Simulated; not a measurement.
What r²SCAN and CCSD(T) cost for InBSiH5O

InBSiH5O (SMILES B[O][In][SiH3]) has 9 atoms, and is taken here as neutral and with spin multiplicity 2. A run at the CCSD(T)/def2-SVP level (97 basis functions) took 14 s, on 2 threads of an Intel Xeon 6975P-C (Granite Rapids).

Neighbour distances include: In–Si 2.70 Å, In–O 2.07 Å, B–O 1.33 Å, Si–H 1.49 to 1.50 Å. Single points, run with an electronic-structure code. Settings: unrestricted; core potential. Hardware for each run: 2 threads of an Intel Xeon 6975P-C (Granite Rapids).

Method   Basis                       Energy (hartree)  Correlation energy (hartree)  Wall time  Notes
MP2      def2-TZVPP (224 functions)  −581.42423        −0.73059                      4.8 s      11 frozen orbitals
CCSD(T)  def2-SVP (97 functions)     −580.96777        −0.50385                      14 s       11 frozen orbitals

No ratio is drawn from the two times, since the runs differ in settings.

Another geometry was used too. Neighbour distances include: In–Si 3.09 Å, In–O 2.06 Å, B–O 1.31 Å, Si–H 1.46 to 1.48 Å. Single point, computed with an electronic-structure code. Settings: def2-SVP (97 functions); unrestricted; no search from other starts; core potential. r²SCAN-D4 took 2.4 s on 2 threads of an Intel Xeon 6975P-C (Granite Rapids). Result: energy −582.53052 hartree.

The CCSD(T)/def2-SVP run was launched with:
    dft run input.yaml --threads 2 --pin off --max-ram 4350MiB --events-out events.jsonl --progress --plain --runs-dir runs

Each time is the wall time of a single run on a host shared with other jobs, which makes it rough. The program was a development build of December 2026, and later builds may differ in speed. Unless noted, its times include a search for a lower state from other starts. Results belong to these settings; their convergence is not shown here.
